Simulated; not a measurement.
# The cost of calculations on CH4AlBF2Si

CH4AlBF2Si (SMILES FB1C[Si]1(F)[AlH2]) has 10 atoms, and is taken here as neutral and with spin multiplicity 1. A run at the CCSD(T)/def2-TZVPP level (264 basis functions) finished in 5.4 min, on 4 threads of an Arm Neoverse N1. Every run below took under ten minutes.

Neighbour distances include: Al–Si 2.43 Å, Si–F 1.61 Å, Si–C 1.99 Å, B–Si 1.94 Å. Single points, computed with an electronic-structure code. Each run used 4 threads of an Arm Neoverse N1.

| Method | Basis | Energy (hartree) | Correlation energy (hartree) | HOMO–LUMO gap (eV) | Dipole (D) | Wall time | Notes |
| --- | --- | --- | --- | --- | --- | --- | --- |
| PBE-D4 | def2-TZVPP (264 functions) | −796.58520 | – | 2.44 | 1.85 | 4.7 s | also forces |
| r²SCAN-D4 | def2-TZVPP (264 functions) | −796.97272 | – | 2.85 | 1.94 | 9.5 s | also forces |
| PBE0-D4 | def2-TZVPP (264 functions) | −796.64209 | – | 4.21 | – | 6.0 s |  |
| ωB97M-V | def2-TZVPP (264 functions) | −797.02768 | – | 7.83 | 2.22 | 23 s | also forces |
| ωB97X-V | def2-TZVPP (264 functions) | −796.97284 | – | 8.27 | – | 15 s |  |
| B2PLYP | def2-TZVPP (264 functions) | −796.74024 | – | – | – | 11 s | 14 frozen orbitals |
| MP2 | def2-QZVPP (488 functions) | −795.83608 | −1.02781 | – | – | 37 s | 14 frozen orbitals |
| CCSD(T) | def2-TZVPP (264 functions) | −795.80364 | −1.02333 | – | – | 5.4 min | 14 frozen orbitals |

At the same numerical settings on the same kind of machine, r²SCAN-D4/def2-TZVPP took about 2.0 times as long as PBE-D4/def2-TZVPP, and ωB97M-V/def2-TZVPP about 4.9 times. No ratio to PBE-D4/def2-TZVPP is drawn for the other higher levels, since the runs differ in settings.

The CCSD(T)/def2-TZVPP run was launched with `dft run in.yaml --threads 4 --pin off --events-out ev --progress --plain --max-ram 10444MiB`.

Each time is the wall time of a single run on a host shared with other jobs, which makes it rough. The times of the program are those of a development build of December 2026. Unless noted, its times include a search for a lower state from other starts. Results belong to these settings; their convergence is not shown here.
